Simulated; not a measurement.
# How long does CCSD(T) take for K5?

K5 has 5 atoms, and is taken here with a charge of +1 and with spin multiplicity 1. A run at the CCSD(T)/def2-TZVPP level (165 basis functions) took 64 s, on 4 threads of an Arm Neoverse V1, building on an earlier run. Every run below took under five minutes.

Neighbour distances: K–K 4.20 to 4.61 Å. Single points, run with an electronic-structure code. Settings: no search from other starts. Each run used 4 threads of an Arm Neoverse V1.

| Method | Basis | Energy (hartree) | Correlation energy (hartree) | HOMO–LUMO gap (eV) | Wall time | Notes |
| --- | --- | --- | --- | --- | --- | --- |
| PBE | def2-TZVP (165 functions) | −2998.40712 | – | 0.94 | 3.6 s | started from an earlier run; also forces |
| revPBE | def2-TZVP (165 functions) | −2998.99079 | – | 0.94 | 3.5 s | started from an earlier run |
| r²SCAN | def2-TZVP (165 functions) | −2999.29475 | – | 1.06 | 7.5 s | started from an earlier run |
| HF | STO-3G (65 functions) | −2965.41806 | – | 4.99 | 0.30 s |  |
| BHLYP | def2-TZVP (165 functions) | −2999.53754 | – | 2.42 | 5.5 s | started from an earlier run |
| PBE0 | def2-TZVP (165 functions) | −2998.64348 | – | 1.72 | 6.0 s | started from an earlier run |
| B2PLYP | def2-TZVP (165 functions) | −2998.74522 | – | – | 8.0 s | 25 frozen orbitals; started from an earlier run |
| MP2 | def2-TZVP (165 functions) | −2996.50051 | −0.83151 | – | 3.4 s | 25 frozen orbitals; started from an earlier run |
| CCSD(T) | def2-TZVPP (165 functions) | −2996.57958 | −0.91059 | – | 64 s | 25 frozen orbitals; started from an earlier run |

No ratio to PBE/def2-TZVP is drawn for the higher levels, since the runs differ in settings.

The CCSD(T)/def2-TZVPP run was launched with `dft run in.yaml --threads 4 --pin off --events-out ev --progress --plain --max-ram 4787MiB`.

Each time is the wall time of a single run on a host shared with other jobs, which makes it rough. The times of the program are those of a development build of December 2026. Results belong to these settings; their convergence is not shown here.
